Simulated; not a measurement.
# SiNH2O: results and run times by method

SiNH2O (SMILES N[Si-]=O) has 5 atoms, and is taken here with a charge of −1 and with spin multiplicity 1. A run at the CCSD(T)/def2-TZVPPD level (159 basis functions) took 55 s, on 2 threads of an Intel Xeon at 2.5 GHz (Skylake/Cascade Lake). Every run below took under a minute.

Neighbour distances: Si–O 1.59 Å, Si–N 1.79 Å, N–H 1.01 to 1.02 Å. Single points, computed with an electronic-structure code. Each run used 2 threads of an Intel Xeon at 2.5 GHz (Skylake/Cascade Lake).

| Method | Basis | Energy (hartree) | Correlation energy (hartree) | HOMO–LUMO gap (eV) | Wall time | Notes |
| --- | --- | --- | --- | --- | --- | --- |
| PBE0 | def2-TZVPD (138 functions) | −420.54685 | – | 4.56 | 6.4 s | also forces |
| CCSD(T) | def2-TZVPPD (159 functions) | −420.14350 | −0.62177 | – | 55 s | 7 frozen orbitals |

No ratio is drawn from the two times, since the runs differ in settings.

Another geometry was used too. Neighbour distances: Si–O 1.55 Å, Si–N 1.81 Å, N–H 1.02 Å. Single point, run with an electronic-structure code. Settings: def2-SVPD (83 functions); no search from other starts. r²SCAN-D4 took 5.2 s on 2 threads of an Intel Xeon at 2.5 GHz (Skylake/Cascade Lake). Result: energy −420.46325 hartree.

A busy host probably lengthened the run of r²SCAN-D4.

The CCSD(T)/def2-TZVPPD run was launched with `dft run input.yaml --threads 2 --pin off --max-ram 4350MiB --events-out events.jsonl --progress --plain --runs-dir runs`.

Each time is the wall time of a single run on a host shared with other jobs, which makes it rough. The program was a development build of December 2026, and later builds may differ in speed. Unless noted, its times include a search for a lower state from other starts. Results belong to these settings; their convergence is not shown here.
